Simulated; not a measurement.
# LiTaIr2: results and run times by method

The system is a crystal of composition LiTaIr2. A relaxation of cell and atoms at the r²SCAN level (4 atoms, 14×14×14 k mesh) took 92 s, on 1 thread of an Arm Neoverse V2. Every run below took under five minutes.

Starting cell: 4 atoms, space group Fm-3m, edges of 4.353 Å, angles of 60°, 14.59 Å³ per atom. Relaxations of cell and atoms, run with an electronic-structure code. Settings: a 14×14×14 k mesh; no spin polarisation.

| Method | Basis | Relaxed volume (Å³/atom) | Gap (eV) | Wall time | Hardware |
| --- | --- | --- | --- | --- | --- |
| PBE | PAW, 420 eV | 14.57 | none | 37 s | 1 thread, Arm Neoverse V1 |
| r²SCAN | PAW, 500 eV | 14.30 | none | 92 s | 1 thread, Arm Neoverse V2 |

No cost ratio is given, since the runs differ in hardware and settings.

The r²SCAN run was launched with `dft run input.yaml --threads 1 --pin off --max-ram 2560MiB --backend cpu --events-out ev --progress --plain --runs-dir out`.

Times are wall-clock times, each measured once on a shared host, where other jobs can slow it. The program was a development build of December 2026, and later builds may differ in speed. Results belong to these settings; their convergence is not shown here.
